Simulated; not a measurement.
# Hf2OsCo at 2 levels of theory: results, times and hardware

The system is a crystal of composition Hf2OsCo. A relaxation of cell and atoms at the r²SCAN level (4 atoms, 12×12×12 k mesh) finished in 13 min, on 1 thread of an Arm Neoverse N1.

Starting cell: 4 atoms, space group Fm-3m, edges of 4.544 Å, angles of 60°, 16.59 Å³ per atom. Relaxations of cell and atoms, computed with an electronic-structure code. Further output: populations. Settings: a 12×12×12 k mesh; spin-polarised.

| Method | Basis | Relaxed volume (Å³/atom) | Gap (eV) | Net moment (μB) | Wall time | Hardware |
| --- | --- | --- | --- | --- | --- | --- |
| PBE | PAW, 420 eV | 16.80 | none | 1.01 | 84 s | 1 thread, Intel Xeon 6975P-C (Granite Rapids) |
| r²SCAN | PAW, 500 eV | 16.65 | none | 1.05 | 13 min | 1 thread, Arm Neoverse N1 |

No ratio is drawn from the two times, since the runs differ in hardware and settings.

The r²SCAN run was launched with `dft run input.yaml --threads 1 --pin off --max-ram 2560MiB --backend cpu --events-out ev --progress --plain --runs-dir out`.

Times are wall-clock times, each measured once on a shared host, where other jobs can slow it. The program was a development build of December 2026, and later builds may differ in speed. With spin, its times can include a search for a lower state. Some runs may not have reached the lowest state. The results hold for the settings shown, and need not be converged.
